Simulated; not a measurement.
Timings for Ba3FeO: PBEsol and r²SCAN

The system is a crystal of composition Ba3FeO. A run at the r²SCAN level (5 atoms, 4×4×4 k mesh) finished in 81 s, on 1 thread of an AMD EPYC (Zen 3). Every run below took under five minutes.

Starting cell: 5 atoms, space group Pm-3m, edges of 5.353 Å, angles of 90°, 30.68 Å³ per atom. Relaxation of cell and atoms, run with an electronic-structure code. Further output: populations. Settings: plane waves to 420 eV with PAW; an 8×8×8 k mesh; spin-polarised. PBEsol took 2.4 min on 1 thread of an Arm Neoverse V1. Result: relaxed volume 29.88 Å³/atom, no gap, net moment 1.66 μB.

Another cell: 5 atoms, space group Pm-3m, edges of 5.427 Å, angles of 90°, 31.97 Å³ per atom. Single point with forces, stress and populations, computed with an electronic-structure code. Settings: plane waves to 500 eV with PAW; a 4×4×4 k mesh; spin-polarised. r²SCAN took 81 s on 1 thread of an AMD EPYC (Zen 3). Result: no gap, pressure −0.1 GPa, net moment 1.66 μB.

The r²SCAN run was launched with:
    dft run input.yaml --threads 1 --pin off --max-ram 2560MiB --backend cpu --events-out ev --progress --plain --runs-dir out

Times are wall-clock times, each measured once on a shared host, where other jobs can slow it. The program was a development build of December 2026, and later builds may differ in speed. With spin, its times can include a search for a lower state. Some runs may not have reached the lowest state. Results belong to these settings; their convergence is not shown here.
